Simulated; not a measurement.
How long does B3LYP take for C8H16O2?

C8H16O2 (SMILES CC(C)COC(=O)C(C)C) has 26 atoms, and is taken here as neutral and with spin multiplicity 3, which need not be its ground state. A run at the B3LYP-D4/def2-TZVP level (406 basis functions) finished in 72 s, on 4 threads of an AMD EPYC (Zen 3). Every run below took under five minutes.

Neighbour distances: C–O 1.20 to 1.43 Å, C–C 1.51 to 1.52 Å, C–H 1.09 to 1.10 Å. Single point with forces, run with an electronic-structure code. Settings: def2-mTZVPP (280 functions); unrestricted. B97 took 3.7 s on one NVIDIA H100 GPU and 4 threads of an AMD EPYC 7R13 (Zen 3). Result: energy −464.75737 hartree, dipole 1.02 D.

Another geometry was used too. Neighbour distances: C–O 1.21 to 1.44 Å, C–C 1.52 to 1.53 Å, C–H 1.09 to 1.10 Å. Single point with forces, computed with an electronic-structure code. Settings: def2-TZVP (406 functions); unrestricted. B3LYP-D4 took 72 s on 4 threads of an AMD EPYC (Zen 3). Result: energy −464.99007 hartree, dipole 1.02 D.

The B3LYP-D4/def2-TZVP run was launched with:
    dft run input.yaml --threads 4 --pin off --max-ram 11264MiB --backend cpu --events-out ev --progress --plain --runs-dir out

Each time is the wall time of a single run on a shared host, where other jobs can slow it. Other jobs may have used the GPU too. The program was a development build of December 2026, and later builds may differ in speed. Unless noted, its times include a search for a lower state from other starts. Results belong to these settings; their convergence is not shown here.
